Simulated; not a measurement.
# WO2Cl2 at 3 levels of theory: results, times and hardware

WO2Cl2 has 5 atoms, and is taken here as neutral and with spin multiplicity 3, which need not be its ground state. A run at the PBE0-D4/def2-TZVP level (176 basis functions) took 6.5 s, on 4 threads of an Arm Neoverse V2. Every run below took under ten seconds.

Neighbour distances: W–Cl 2.27 Å, W–O 1.70 Å. Single points, run with an electronic-structure code. Settings: def2-TZVP (176 functions); unrestricted; no search from other starts; core potential. Each one ran with 4 threads of an Arm Neoverse V2.
- PBE-D4 (started from an earlier run): 6.5 s; energy −1137.66313 hartree
- r²SCAN-D4 (started from an earlier run): 8.0 s; energy −1138.04235 hartree
- PBE0-D4: 6.5 s; energy −1137.65207 hartree

No ratio to PBE-D4 is drawn for r²SCAN-D4 or PBE0-D4, because of different settings or a start from an earlier run.

The PBE0-D4 run was launched with `dft run in.yaml --threads 4 --pin off --events-out ev --progress --plain --max-ram 3916MiB`.

Times are wall-clock times, each measured once on a host shared with other jobs, which makes it rough. The program was a development build of December 2026, and later builds may differ in speed. Results belong to these settings; their convergence is not shown here.
